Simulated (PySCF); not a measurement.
# What ωB97X-D and PBE0 cost for C6H11F3

C6H11F3 (SMILES CC(F)CCCC(F)F) has 20 atoms, and is taken here as neutral and with spin multiplicity 1. An NMR calculation at the PBE0/pcSseg-1 level (208 basis functions) finished in 63 s in PySCF, on 1 thread of an Arm Neoverse N1. Every run below took under five minutes.

Neighbour distances: C–F 1.35 to 1.39 Å, C–C 1.50 to 1.52 Å, C–H 1.10 to 1.11 Å. NMR calculations, run with PySCF 2.14.0 (with in-house routines). Settings: pcSseg-1 (208 functions); density fitting. Each one ran with 1 thread of an Arm Neoverse N1.

| Method | Mean C shielding (ppm) | Mean H shielding (ppm) | HOMO–LUMO gap (eV) | Wall time | Notes |
| --- | --- | --- | --- | --- | --- |
| PBE0 | 128.8 | 29.13 | 10.62 | 63 s | continuum solvent, tetrahydrofuran |
| ωB97X-D | 129.1 | 29.35 | 14.19 | 81 s |  |

No cost ratio is given, since the runs differ in settings.

Each time is the wall time of a single run on a shared host, where other jobs can slow it. The results hold for the settings shown, and need not be converged.
